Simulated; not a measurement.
# The cost of calculations on BaSrBr4

The system is a crystal of composition BaSrBr4. A relaxation of cell and atoms at the r²SCAN+rVV10 level (6 atoms, 6×6×4 k mesh) took 6.9 min, on 2 threads of an Arm Neoverse V1. Every run below took under ten minutes.

Starting cell: 6 atoms, space group C2/m, edges of 7.896, 7.896 and 8.154 Å, angles of 121.1°, 121.1° and 34.5°, 40.40 Å³ per atom. Relaxation of cell and atoms, computed with an electronic-structure code. Further output: fields on a grid. Settings: plane waves to 500 eV with PAW; a 6×6×4 k mesh; no spin polarisation. r²SCAN+rVV10 took 6.9 min on 2 threads of an Arm Neoverse V1. Result: relaxed volume 38.87 Å³/atom, gap 4.76 eV.

Starting cell: 6 atoms, space group P1, edges of 7.963, 7.889 and 8.167 Å, angles of 121.4°, 121.1° and 34.6°, 40.76 Å³ per atom. Relaxation of cell and atoms, computed with an electronic-structure code. Settings: plane waves to 420 eV with PAW; a 4×4×4 k mesh; no spin polarisation. PBEsol took 73 s on 2 threads of an Arm Neoverse V1. Result: relaxed volume 40.26 Å³/atom, gap 4.31 eV.

The r²SCAN+rVV10 run was launched with `dft run input.yaml --threads 2 --pin off --max-ram 2211MiB --backend cpu --events-out ev --progress --plain --runs-dir out`.

Each time is the wall time of a single run on a shared host, where other jobs can slow it. The program was a development build of December 2026, and later builds may differ in speed. Gaps are read on the k mesh, which can miss the band edges. The results hold for the settings shown, and need not be converged.
